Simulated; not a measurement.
# Timings for C6H14Cl2O2Si: PBE, PBE0 and more

C6H14Cl2O2Si has 25 atoms, and is taken here with a charge of −1 and with spin multiplicity 2. A run at the PBE0-D4/def2-TZVP level (443 basis functions) took 16 s, on 4 threads of an AMD EPYC 9B45 (Zen 5). Every run below took under a minute.

Neighbour distances include: Si–Cl 2.07 Å, Si–O 1.63 Å, C–O 1.44 Å, C–C 1.52 Å. Single points, run with an electronic-structure code. Settings: def2-TZVP (443 functions); unrestricted; no search from other starts. Hardware for each run: 4 threads of an AMD EPYC 9B45 (Zen 5).

| Method | Energy (hartree) | Wall time | Notes |
| --- | --- | --- | --- |
| PBE-D4 | −1596.76258 | 7.0 s | started from an earlier run |
| BHLYP-D4 | −1597.53998 | 17 s | started from an earlier run |
| PBE0-D4 | −1596.89125 | 16 s |  |

No ratio to PBE-D4 is drawn for BHLYP-D4 or PBE0-D4, because of different settings or a start from an earlier run. The highest filled level lies above zero in at least one run, where the extra charge is then held only by the finite basis.

The PBE0-D4 run was launched with `dft run in.yaml --threads 4 --pin off --events-out ev --progress --plain --max-ram 6963MiB`.

Each time is the wall time of a single run on a shared host, where other jobs can slow it. The program was a development build of December 2026, and later builds may differ in speed. The results hold for the settings shown, and need not be converged.
